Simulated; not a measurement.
The cost of calculations on Sr7Ti8AlHO24

The system is a supercell of composition Sr7Ti8AlHO24 with a charge of +1 per cell. A run at the r²SCAN level (41 atoms, 1×1×1 shifted k mesh) finished in 44 s, on 7 threads of an Arm Neoverse V2. Every run below took under five minutes.

Starting cell: 41 atoms, edges of 7.783 Å, angles of 90°, 11.50 Å³ per atom. Relaxation of the atoms, computed with an electronic-structure code. Further output: populations. Settings: plane waves to 420 eV with PAW; a 1×1×1 shifted k mesh; spin-polarised; symmetry off. PBEsol took 4.1 min on 7 threads of an Arm Neoverse V2. Result: gap 0.29 eV, net moment 1.00 μB.

Cell: 41 atoms, edges of 7.783 Å, angles of 90°, 11.50 Å³ per atom. Its atoms' positions may differ from those above. Single point with forces, populations and analysis of states, run with an electronic-structure code. Settings: plane waves to 500 eV with PAW; a 1×1×1 shifted k mesh; spin-polarised; symmetry off. r²SCAN took 44 s on 7 threads of an Arm Neoverse V2. Result: gap 0.44 eV, largest force 0.680 eV/Å, net moment 1.00 μB.

The forces show that the atoms are well away from equilibrium.

Times are wall-clock times, each measured once on a host shared with other jobs, which makes it rough. The program was a development build of December 2026, and later builds may differ in speed. With spin, its times can include a search for a lower state. Gaps lie between the cell's highest filled and lowest empty level on the k mesh. The 1×1×1 mesh is coarse, and a denser one would cost more. The results hold for the settings shown, and need not be converged.
